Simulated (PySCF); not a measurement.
# C3H11NSi2: results and run times by method

C3H11NSi2 (SMILES C[SiH]1CC[SiH2]N1) has 17 atoms, and is taken here as neutral and with spin multiplicity 1. A TDDFT calculation at the PBE0/def2-SVPD level (216 basis functions) needed 29 s in PySCF, on 1 thread of an Intel Xeon 6975P-C (Granite Rapids). Every run below took under five minutes.

Neighbour distances include: Si–N 1.73 to 1.74 Å, Si–C 1.90 Å, C–C 1.53 Å, Si–H 1.47 to 1.48 Å. TDDFT calculation with polarisability and fields on a grid, run with PySCF 2.14.0 (with in-house routines). Settings: def2-SVPD (216 functions); density fitting. PBE0 (6 singlets and 2 triplets) took 29 s on 1 thread of an Intel Xeon 6975P-C (Granite Rapids). Result: lowest singlet excitation 6.11 eV, HOMO–LUMO gap 7.43 eV.

Another geometry was used too. Neighbour distances include: Si–N 1.74 to 1.75 Å, Si–C 1.87 to 1.89 Å, C–C 1.54 Å, Si–H 1.50 Å. TDDFT calculation with polarisability, computed with PySCF 2.14.0 (with in-house routines). Settings: def2-SVPD (216 functions); density fitting; continuum solvent, cyclohexane. CAM-B3LYP (6 singlets) took 77 s on 1 thread of an AMD EPYC. Result: lowest singlet excitation 6.38 eV, HOMO–LUMO gap 9.61 eV.

Each time is the wall time of a single run on a shared host, where other jobs can slow it. Results belong to these settings; their convergence is not shown here.
